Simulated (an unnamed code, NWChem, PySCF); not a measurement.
# What CCSD(T) cost for C2H8N2

C2H8N2 (SMILES CNNC) has 12 atoms, and is taken here as neutral and with spin multiplicity 1. A run at the CCSD(T)/def2-QZVPP level (468 basis functions) finished in 38 s in the unnamed code, on one NVIDIA H100 GPU and 2 threads of an AMD EPYC 7R13 (Zen 3).

Neighbour distances: N–N 1.41 Å, C–N 1.45 Å, N–H 1.01 Å, C–H 1.09 to 1.10 Å. Single points, run with the unnamed code.

| Method | Basis | Energy (hartree) | Correlation energy (hartree) | HOMO–LUMO gap (eV) | Dipole (D) | Wall time | Hardware | Notes |
| --- | --- | --- | --- | --- | --- | --- | --- | --- |
| LDA | def2-TZVPP (236 functions) | −188.88962 | – | 5.29 | – | 0.55 s | 4 threads, Intel Xeon 6975P-C (Granite Rapids) |  |
| BLYP-D4 | def2-TZVPP (236 functions) | −190.48350 | – | 5.21 | – | 0.80 s | 4 threads, Intel Xeon 6975P-C (Granite Rapids) |  |
| B97M-V | def2-TZVPP (236 functions) | −190.53377 | – | 5.99 | – | 2.6 s | 4 threads, Intel Xeon 6975P-C (Granite Rapids) |  |
| r²SCAN-D4 | def2-TZVPP (236 functions) | −190.44079 | – | 6.40 | 1.32 | 1.6 s | 4 threads, Intel Xeon 6975P-C (Granite Rapids) | also forces |
| CAM-B3LYP-D4 | def2-TZVPP (236 functions) | −190.46615 | – | 9.79 | – | 1.3 s | 4 threads, Intel Xeon 6975P-C (Granite Rapids) |  |
| HSE06-D4 | def2-TZVPP (236 functions) | −190.32306 | – | 6.84 | – | 1.3 s | 4 threads, Intel Xeon 6975P-C (Granite Rapids) |  |
| PBE0-D4 | def2-TZVPP (236 functions) | −190.33445 | – | 7.61 | – | 1.0 s | 4 threads, Intel Xeon 6975P-C (Granite Rapids) |  |
| B2PLYP | def2-TZVPP (236 functions) | −190.38728 | – | – | – | 2.7 s | 4 threads, Intel Xeon 6975P-C (Granite Rapids) | 4 frozen orbitals |
| MP2 | def2-QZVPP (468 functions) | −190.15606 | −0.83620 | – | – | 9.5 s | 4 threads, Intel Xeon 6975P-C (Granite Rapids) | 4 frozen orbitals |
| RPA@PBE | def2-TZVPP (236 functions) | −190.55920 | −1.28902 | – | – | 2.1 s | 4 threads, Intel Xeon 6975P-C (Granite Rapids) | 4 frozen orbitals |
| CCSD(T) | def2-TZVPP (236 functions) | −190.16466 | −0.85431 | – | – | 25 s | 4 threads, Intel Xeon 6975P-C (Granite Rapids) | 4 frozen orbitals |
| CCSD(T) | def2-QZVPP (468 functions) | −190.22115 | −0.90129 | – | – | 38 s | 1 × NVIDIA H100 + 2 threads, AMD EPYC 7R13 (Zen 3) | 4 frozen orbitals |

On like hardware and at like settings, B2PLYP/def2-TZVPP took about as long as B97M-V/def2-TZVPP, RPA@PBE/def2-TZVPP about 0.83 times as long and CCSD(T)/def2-TZVPP about 9.6 times as long. A ratio under one can come from fewer iterations or a quieter host. No ratio to B97M-V/def2-TZVPP is drawn for MP2/def2-QZVPP or CCSD(T)/def2-QZVPP, since the runs differ in hardware or settings. MP2/def2-QZVPP gives 93 % of the correlation energy of CCSD(T)/def2-QZVPP.

Another geometry was used too. Neighbour distances: N–N 1.41 Å, C–N 1.46 Å, N–H 1.02 Å, C–H 1.09 to 1.10 Å. Single points, computed with PySCF 2.14.0.

| Method | Basis | Energy (hartree) | Correlation energy (hartree) | HOMO–LUMO gap (eV) | Dipole (D) | Notes |
| --- | --- | --- | --- | --- | --- | --- |
| PBE | cc-pVDZ (96 functions) | −190.23137 | – | 5.25 | 1.30 |  |
| r²SCAN | cc-pVDZ (96 functions) | −190.36828 | – | 6.25 | 1.41 |  |
| HF | cc-pVDZ (96 functions) | −189.24556 | – | 14.47 | 1.72 | also forces |
| B3LYP | cc-pVDZ (96 functions) | −190.48395 | – | 7.05 | 1.39 |  |
| B2PLYP | cc-pVDZ (96 functions) | −190.26853 | – | – | – | 4 frozen orbitals |
| MP2 | aug-cc-pVDZ (164 functions) | −189.92576 | −0.66620 | – | – | 4 frozen orbitals; also forces |
| CCSD(T) | cc-pVDZ (96 functions) | −189.95034 | −0.70478 | – | – | 4 frozen orbitals |

Neighbour distances: N–N 1.41 Å, C–N 1.45 Å, N–H 1.01 Å, C–H 1.09 to 1.10 Å. Single points, run with NWChem 7.3.0.

| Method | Basis | Energy (hartree) | Correlation energy (hartree) | HOMO–LUMO gap (eV) | Dipole (D) | Notes |
| --- | --- | --- | --- | --- | --- | --- |
| HF | cc-pVDZ (96 functions) | −189.24648 | – | 14.89 | 1.47 | also forces |
| B3LYP | 6-31G* (76 functions) | −190.47675 | – | 8.20 | 1.39 | Cartesian functions; also forces |
| MP2 | cc-pVDZ (96 functions) | −189.88058 | −0.63410 | – | – | 4 frozen orbitals; also forces |
| CCSD(T) | cc-pVDZ (96 functions) | −189.95072 | −0.70423 | – | – | 4 frozen orbitals |

No ratio to HF/cc-pVDZ is drawn for B3LYP/6-31G*, MP2/cc-pVDZ or CCSD(T)/cc-pVDZ, since the runs differ in hardware or settings. MP2/cc-pVDZ gives 90 % of the correlation energy of CCSD(T)/cc-pVDZ.

The CCSD(T)/def2-QZVPP run was launched with `dft run in.yaml --threads 2 --pin off --events-out ev --progress --plain --max-ram 32768MiB --backend cuda --devices 0, --max-vram 18GiB`.

Times are wall-clock times, each measured once on a host shared with other jobs, which makes it rough. Other jobs may have used the GPU too. The times of the unnamed code are those of a development build of December 2026. Unless noted, its times include a search for a lower state from other starts. The results hold for the settings shown, and need not be converged.
